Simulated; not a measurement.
# InSiNHCl at 2 levels of theory: results, times and hardware

InSiNHCl (SMILES N=[Si-][In+][Cl]) has 5 atoms, and is taken here as neutral and with spin multiplicity 1. A run at the r²SCAN-D4/def2-SVP level (81 basis functions) needed 1.7 s, on 2 threads of an Arm Neoverse V2. Every run below took under ten seconds.

Neighbour distances: In–Cl 2.46 Å, In–Si 3.07 Å, Si–N 1.59 Å, N–H 1.00 Å. Single points, run with an electronic-structure code. Each run used 2 threads of an Arm Neoverse V2.

| Method | Basis | Energy (hartree) | HOMO–LUMO gap (eV) | Wall time | Notes |
| --- | --- | --- | --- | --- | --- |
| r²SCAN-D4 | def2-SVP (81 functions) | −994.93098 | 3.21 | 1.7 s | no search from other starts; core potential |
| HF | STO-3G (51 functions) | −6477.36704 | – | 0.42 s |  |

No cost ratio is given, since the runs differ in settings.

The r²SCAN-D4/def2-SVP run was launched with `dft run input.yaml --threads 2 --pin off --max-ram 4350MiB --events-out events.jsonl --progress --plain --runs-dir runs`.

Each time is the wall time of a single run on a host shared with other jobs, which makes it rough. The program was a development build of December 2026, and later builds may differ in speed. Unless noted, its times include a search for a lower state from other starts. Results belong to these settings; their convergence is not shown here.
